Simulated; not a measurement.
# What B97M-V and r²SCANh cost for CH6BGaSSi

CH6BGaSSi has 11 atoms, and is taken here with a charge of +1 and with spin multiplicity 2. A run at the r²SCANh-D3(BJ)/def2-SVP level (126 basis functions) finished in 17 s, on 4 threads of an Arm Neoverse V2.

Neighbour distances include: Ga–S 2.79 Å, Ga–C 1.98 Å, Si–S 2.69 Å, C–S 1.86 Å. Single point with forces, computed with an electronic-structure code. Settings: def2-SVP (126 functions); unrestricted. r²SCANh-D3(BJ) took 17 s on 4 threads of an Arm Neoverse V2. Result: energy −2678.11382 hartree.

Another geometry was used too. Neighbour distances: Ga–C 2.47 Å, B–S 2.23 Å. No bond of normal length joins its 9 pieces, which come within 1.36 Å. The geometry need not be a minimum. Single point, computed with an electronic-structure code. Settings: pcseg-2 (255 functions); unrestricted. B97M-V took 38 s on 4 threads of an Arm Neoverse V2. Result: energy −2677.97133 hartree.

The r²SCANh-D3(BJ)/def2-SVP run was launched with `dft run in.yaml --threads 4 --pin off --events-out ev --progress --plain --max-ram 10444MiB`.

Each time is the wall time of a single run on a shared host, where other jobs can slow it. The program was a development build of December 2026, and later builds may differ in speed. Unless noted, its times include a search for a lower state from other starts. The results hold for the settings shown, and need not be converged.
